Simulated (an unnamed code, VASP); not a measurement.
# Cs3NaI4 at 2 levels of theory: results, times and hardware

The system is a crystal of composition Cs3NaI4. A relaxation of cell and atoms at the r²SCAN+rVV10 level (8 atoms, 6×6×6 k mesh) finished in 6.1 min in the unnamed code, on 4 threads of an Intel Xeon at 2.5 GHz (Skylake/Cascade Lake).

Starting cell: 8 atoms, space group R-3m, edges of 17.549 Å, angles of 16.8°, 49.17 Å³ per atom. Relaxation of cell and atoms, run with the unnamed code. Settings: plane waves to 500 eV with PAW; a 6×6×6 k mesh; no spin polarisation. r²SCAN+rVV10 took 6.1 min on 4 threads of an Intel Xeon at 2.5 GHz (Skylake/Cascade Lake). Result: relaxed volume 49.69 Å³/atom, gap 4.19 eV.

Another cell: 8 atoms, edges of 17.532, 17.535 and 17.535 Å, angles of 16.8°, 49.18 Å³ per atom. Single point with forces and stress, run with VASP 6.6.1. Settings: plane waves to 500 eV with PAW (Cs_sv, I, Na_pv); a 4×4×4 k mesh; no spin polarisation; PBEsol. Result: gap 3.60 eV, pressure 0.0 GPa, largest force 0.006 eV/Å.

The r²SCAN+rVV10 run was launched with `dft run input.yaml --threads 4 --pin off --max-ram 4608MiB --backend cpu --events-out ev --progress --plain --runs-dir out`.

Each time is the wall time of a single run on a shared host, where other jobs can slow it. The times of the unnamed code are those of a development build of December 2026. Gaps are read on the k mesh, which can miss the band edges. The results hold for the settings shown, and need not be converged.
